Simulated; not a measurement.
What HF and r²SCAN cost for CH8FNSi2

CH8FNSi2 (SMILES CN[SiH2][SiH2]F) has 13 atoms, and is taken here as neutral and with spin multiplicity 1. A run at the r²SCAN-D4/def2-SVP level (118 basis functions) needed 2.8 s, on 2 threads of an Intel Xeon at 2.7 GHz. Every run below took under ten seconds.

Neighbour distances include: Si–Si 2.29 Å, Si–F 1.62 Å, Si–N 1.72 Å, C–N 1.44 Å. Single points, computed with an electronic-structure code. Each one ran with 2 threads of an Intel Xeon at 2.7 GHz.

Method     Basis                     Energy (hartree)  Wall time  Notes
r²SCAN-D4  def2-SVP (118 functions)  −776.06073        2.8 s      no search from other starts
HF         STO-3G (41 functions)     −765.07986        0.37 s

No ratio is drawn from the two times, since the runs differ in settings.

The r²SCAN-D4/def2-SVP run was launched with:
    dft run input.yaml --threads 2 --pin off --max-ram 4350MiB --events-out events.jsonl --progress --plain --runs-dir runs

Each time is the wall time of a single run on a shared host, where other jobs can slow it. The program was a development build of December 2026, and later builds may differ in speed. Unless noted, its times include a search for a lower state from other starts. Results belong to these settings; their convergence is not shown here.
